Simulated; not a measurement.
# How long does r²SCAN take for C2H4LiO2?

C2H4LiO2 (SMILES C[CH]12->[Li]([O]1)[O]2) has 9 atoms, and is taken here as neutral and with spin multiplicity 2. A run at the r²SCAN-D4/def2-SVP level (85 basis functions) took 2.8 s, on 2 threads of an Arm Neoverse V1.

Neighbour distances include: C–O 1.32 Å, C–C 1.58 Å, Li–O 1.78 to 1.79 Å, Li–C 2.09 Å. Single points, run with an electronic-structure code. Settings: unrestricted. Each one ran with 2 threads of an Arm Neoverse V1.
- r²SCAN-D4 (def2-SVP, 85 functions; no search from other starts): 2.8 s; energy −236.27448 hartree
- HF (STO-3G, 29 functions): 0.60 s; energy −232.15178 hartree

No ratio is drawn from the two times, since the runs differ in settings.

The r²SCAN-D4/def2-SVP run was launched with `dft run input.yaml --threads 2 --pin off --max-ram 4350MiB --events-out events.jsonl --progress --plain --runs-dir runs`.

Times are wall-clock times, each measured once on a host shared with other jobs, which makes it rough. The program was a development build of December 2026, and later builds may differ in speed. Unless noted, its times include a search for a lower state from other starts. Results belong to these settings; their convergence is not shown here.
